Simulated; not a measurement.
# How long does r²SCAN take for FeGe?

The system is a crystal of composition FeGe. A relaxation of cell and atoms at the r²SCAN level (8 atoms, 6×6×6 k mesh) needed 3.2 min, on 4 threads of an Arm Neoverse V1.

Starting cell: 8 atoms, space group P2_13, edges of 4.689 Å, angles of 90°, 12.89 Å³ per atom. Relaxations of cell and atoms, run with an electronic-structure code. Settings: a 6×6×6 k mesh; spin-polarised.

| Method | Basis | Relaxed volume (Å³/atom) | Gap (eV) | Net moment (μB) | Wall time | Hardware | Notes |
| --- | --- | --- | --- | --- | --- | --- | --- |
| LDA | PAW, 420 eV | 11.77 | none | 3.48 | 5.5 min | 4 threads, Intel Xeon at 2.5 GHz (Skylake/Cascade Lake) |  |
| PBE | PAW, 420 eV | 12.67 | none | 4.16 | 2.1 min | 4 threads, Intel Xeon at 2.5 GHz (Skylake/Cascade Lake) |  |
| r²SCAN | PAW, 500 eV | 13.13 | none | 7.93 | 3.2 min | 4 threads, Arm Neoverse V1 | also fields on a grid |

No ratio to PBE is drawn for r²SCAN, since the runs differ in hardware and settings.

The r²SCAN run was launched with `dft run input.yaml --threads 4 --pin off --max-ram 11264MiB --backend cpu --events-out ev --progress --plain --runs-dir out`.

Each time is the wall time of a single run on a host shared with other jobs, which makes it rough. The times of the program are those of a development build of December 2026. With spin, its times can include a search for a lower state. Some runs may not have reached the lowest state. Results belong to these settings; their convergence is not shown here.
